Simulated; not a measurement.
# How long does full CI take for GaH2?

GaH2 has 3 atoms, and is taken here with a charge of +1 and with spin multiplicity 3, which need not be its ground state. A run at the full CI/aug-cc-pVTZ level (105 basis functions) took 42 s, on 1 thread of an Intel Xeon 6975P-C (Granite Rapids). Every run below took under a minute.

Neighbour distances: Ga–H 1.77 Å. The geometry need not be a minimum. Single points, run with an electronic-structure code.

| Method | Basis | Energy (hartree) | Correlation energy (hartree) | Wall time | Hardware | Notes |
| --- | --- | --- | --- | --- | --- | --- |
| PBE | aug-cc-pVTZ (105 functions) | −1925.36054 | – | 1.4 s | 1 thread, Intel Xeon 6975P-C (Granite Rapids) | unrestricted |
| B97M-V | aug-cc-pVTZ (105 functions) | −1925.27900 | – | 4.6 s | 1 thread, Intel Xeon 6975P-C (Granite Rapids) | unrestricted |
| r²SCAN | aug-cc-pVTZ (105 functions) | −1925.64595 | – | 2.5 s | 1 thread, Intel Xeon 6975P-C (Granite Rapids) | unrestricted |
| HF | aug-cc-pVTZ (105 functions) | −1924.06513 | – | 0.66 s | 1 thread, Intel Xeon 6975P-C (Granite Rapids) | unrestricted |
| B3LYP | aug-cc-pVTZ (105 functions) | −1925.71107 | – | 1.6 s | 1 thread, Intel Xeon 6975P-C (Granite Rapids) | unrestricted |
| PBE0 | aug-cc-pVTZ (105 functions) | −1925.40164 | – | 1.4 s | 1 thread, Intel Xeon 6975P-C (Granite Rapids) | unrestricted |
| ωB97M-V | aug-cc-pVTZ (105 functions) | −1925.53769 | – | 4.9 s | 1 thread, Intel Xeon 6975P-C (Granite Rapids) | unrestricted |
| B2PLYP | aug-cc-pVTZ (105 functions) | −1925.24173 | – | 2.2 s | 1 thread, Intel Xeon 6975P-C (Granite Rapids) | 14 frozen orbitals; unrestricted |
| MP2 | def2-SVPD (54 functions) | −1923.81051 | −0.03352 | 0.60 s | 1 thread, Intel Xeon 6975P-C (Granite Rapids) | 14 frozen orbitals; unrestricted; also forces |
| RPA@PBE | aug-cc-pVTZ (105 functions) | −1924.17062 | −0.12943 | 1.9 s | 1 thread, Intel Xeon 6975P-C (Granite Rapids) | 14 frozen orbitals; unrestricted |
| FIC-NEVPT4(SD)(4,6) | def2-SVP (42 functions) | −1923.82339 | – | 8.0 s | 1 thread, Intel Xeon at 2.5 GHz | frozen core; restricted open-shell |
| CCSD(T) | aug-cc-pVTZ (105 functions) | −1924.12153 | −0.05637 | 3.1 s | 1 thread, Intel Xeon 6975P-C (Granite Rapids) | 14 frozen orbitals; unrestricted |
| CCSD(T) | cc-pVQZ (128 functions) | −1924.12579 | −0.05794 | 11 s | 1 × NVIDIA H100 + 2 threads, AMD EPYC 7R13 (Zen 3) | 14 frozen orbitals; unrestricted; also forces |
| CCSDT(Q) | aug-cc-pVTZ (105 functions) | −1924.12194 | −0.05679 | 44 s | 1 thread, Intel Xeon 6975P-C (Granite Rapids) | 14 frozen orbitals; unrestricted |
| full CI | aug-cc-pVTZ (105 functions) | −1924.12142 | – | 42 s | 1 thread, Intel Xeon 6975P-C (Granite Rapids) | 14 frozen orbitals; restricted open-shell |

No ratio to PBE/aug-cc-pVTZ is drawn for the higher levels, because of different hardware or settings or searches for a lower state. CCSDT(Q)/aug-cc-pVTZ lies 0.41 millihartree below CCSD(T)/aug-cc-pVTZ. A busy host probably lengthened the run of FIC-NEVPT4(SD)(4,6)/def2-SVP.

The full CI/aug-cc-pVTZ run was launched with `dft run in.yaml --threads 1 --pin off --events-out ev --progress --plain --max-ram 2393MiB`.

Each time is the wall time of a single run on a host shared with other jobs, which makes it rough. Other jobs may have used the GPU too. The program was a development build of December 2026, and later builds may differ in speed. Unless noted, its times include a search for a lower state from other starts. Results belong to these settings; their convergence is not shown here.
